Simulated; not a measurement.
# How long does r²SCAN take for TaF5?

The system is a crystal of composition TaF5. A run at the r²SCAN level (6 atoms, 4×4×6 k mesh) finished in 18 s, on 4 threads of an Intel Xeon Platinum 8259CL (Cascade Lake), building on an earlier run. Every run below took under a minute.

Cell: 6 atoms, space group P-4, edges of 5.818, 5.818 and 4.122 Å, angles of 90°, 23.25 Å³ per atom. Single points, run with an electronic-structure code. Settings: no spin polarisation. Each run used 4 threads of an Intel Xeon Platinum 8259CL (Cascade Lake).
- LDA (plane waves to 420 eV with PAW; 4×4×6 mesh; also forces, stress, bands on a path, DOS, Bader charges, populations and fields on a grid): 35 s; gap 5.73 eV, pressure −4.0 GPa, largest force 0.874 eV/Å
- PBE (plane waves to 420 eV with PAW; 4×4×4 mesh; also forces and stress): 2.2 s; gap 5.85 eV, pressure 0.0 GPa, largest force 0.002 eV/Å
- r²SCAN (plane waves to 500 eV with PAW; 4×4×6 mesh; started from an earlier run; also bands on a path): 18 s; gap 6.36 eV

No ratio to PBE is drawn for r²SCAN, since the runs differ in settings.

The r²SCAN run was launched with `dft run input.yaml --threads 4 --pin off --max-ram 8192MiB --backend cpu --events-out ev --progress --plain --runs-dir out`.

Times are wall-clock times, each measured once on a shared host, where other jobs can slow it. The times of the program are those of a development build of December 2026. Gaps are read on the k mesh, which can miss the band edges. Results belong to these settings; their convergence is not shown here.
